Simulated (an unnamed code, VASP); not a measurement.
# How long does r²SCAN take for Hg?

The system is a crystal of composition Hg. A run at the r²SCAN level (8 atoms, 4×4×4 k mesh) finished in 3.0 min in VASP, with 1 MPI rank on an Intel Xeon 6975P-C (Granite Rapids).

Cell: 8 atoms, space group Pm-3n, edges of 5.855 Å, angles of 90°, 25.08 Å³ per atom. Single points, run with VASP 6.6.1. Settings: plane waves to 520 eV with PAW (Hg); a 4×4×4 k mesh; no spin polarisation. Hardware for each run: 1 MPI rank on an Intel Xeon 6975P-C (Granite Rapids).
- PBE (also fields on a grid): 48 s; no gap, pressure 3.2 GPa
- r²SCAN: 3.0 min; no gap, pressure 2.1 GPa

No cost ratio is given, since the runs differ in settings. The time of r²SCAN includes a first step with PBE, which took 32 s.

Starting cell: 8 atoms, space group Pm-3n, edges of 5.893 Å, angles of 90°, 25.58 Å³ per atom. Relaxation of cell and atoms, computed with the unnamed code. Settings: plane waves to 500 eV with PAW; a 4×4×4 k mesh; no spin polarisation; r²SCAN+rVV10. Result: relaxed volume 25.08 Å³/atom, no gap.

Each step of the r²SCAN run was launched with `mpirun -np 1 vasp_std > vasp.out`.

Times are wall-clock times, each measured once on a host shared with other jobs, which makes it rough. Results belong to these settings; their convergence is not shown here.
